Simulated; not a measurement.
The cost of calculations on CH2SiSn

CH2SiSn has 5 atoms, and is taken here as neutral and with spin multiplicity 1. A run at the r²SCAN-D4/def2-SVP level (68 basis functions) needed 2.8 s, on 1 thread of an Arm Neoverse N1. Every run below took under ten seconds.

Neighbour distances: Sn–C 2.17 Å, Si–C 1.76 Å, Sn–H 1.85 Å, C–H 1.08 Å. Single points, run with an electronic-structure code. Each one ran with 1 thread of an Arm Neoverse N1.

Method     Basis                    Energy (hartree)  Wall time  Notes
r²SCAN-D4  def2-SVP (68 functions)  −542.90230        2.8 s      no search from other starts; core potential
HF         STO-3G (43 functions)    −6287.29553       0.82 s

No cost ratio is given, since the runs differ in settings.

The r²SCAN-D4/def2-SVP run was launched with:
    dft run input.yaml --threads 1 --pin off --max-ram 2610MiB --events-out events.jsonl --progress --plain --runs-dir runs

Times are wall-clock times, each measured once on a host shared with other jobs, which makes it rough. The times of the program are those of a development build of December 2026. Unless noted, its times include a search for a lower state from other starts. Results belong to these settings; their convergence is not shown here.
